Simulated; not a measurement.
# AlSiNH5F at 11 levels of theory: results, times and hardware

AlSiNH5F (SMILES [F][AlH][NH][SiH3]) has 9 atoms, and is taken here as neutral and with spin multiplicity 1. A run at the CCSD(T)/def2-TZVPP level (216 basis functions) finished in 87 s, on 2 threads of an Arm Neoverse V1. Every run below took under five minutes.

Neighbour distances include: Al–F 1.65 Å, Si–N 1.73 Å, Al–N 1.77 Å, Si–H 1.49 Å. Single points, computed with an electronic-structure code. Each run used 2 threads of an Arm Neoverse V1.

| Method | Basis | Energy (hartree) | Correlation energy (hartree) | HOMO–LUMO gap (eV) | Dipole (D) | Wall time | Notes |
| --- | --- | --- | --- | --- | --- | --- | --- |
| LDA | def2-TZVPP (216 functions) | −686.40412 | – | 5.28 | – | 1.6 s |  |
| revPBE-D4 | def2-TZVPP (216 functions) | −689.58415 | – | 5.44 | – | 2.6 s |  |
| B97M-V | def2-TZVPP (216 functions) | −689.56735 | – | 5.88 | – | 12 s |  |
| r²SCAN-D4 | def2-TZVPP (216 functions) | −689.61730 | – | 6.06 | 0.98 | 7.0 s | also forces |
| CAM-B3LYP-D4 | def2-TZVPP (216 functions) | −689.71742 | – | 9.74 | – | 4.2 s |  |
| HSE06-D4 | def2-TZVPP (216 functions) | −689.32357 | – | 6.70 | – | 4.1 s |  |
| PBE0-D4 | def2-TZVPP (216 functions) | −689.34390 | – | 7.47 | – | 3.5 s |  |
| B2PLYP | def2-TZVPP (216 functions) | −689.41227 | – | – | – | 6.5 s | 12 frozen orbitals |
| MP2 | def2-QZVPP (404 functions) | −688.62991 | −0.72340 | – | – | 22 s | 12 frozen orbitals |
| RPA@PBE | def2-TZVPP (216 functions) | −688.93934 | −1.11230 | – | – | 6.0 s | 12 frozen orbitals |
| CCSD(T) | def2-TZVPP (216 functions) | −688.60632 | −0.72464 | – | – | 87 s | 12 frozen orbitals |

At the same numerical settings on the same kind of machine, B2PLYP/def2-TZVPP took about 4.1 times as long as LDA/def2-TZVPP, RPA@PBE/def2-TZVPP about 3.8 times and CCSD(T)/def2-TZVPP about 54 times. No ratio to LDA/def2-TZVPP is drawn for r²SCAN-D4/def2-TZVPP or MP2/def2-QZVPP, since the runs differ in settings.

The CCSD(T)/def2-TZVPP run was launched with `dft run in.yaml --threads 2 --pin off --events-out ev --progress --plain --max-ram 4352MiB`.

Times are wall-clock times, each measured once on a shared host, where other jobs can slow it. The times of the program are those of a development build of December 2026. Unless noted, its times include a search for a lower state from other starts. The results hold for the settings shown, and need not be converged.
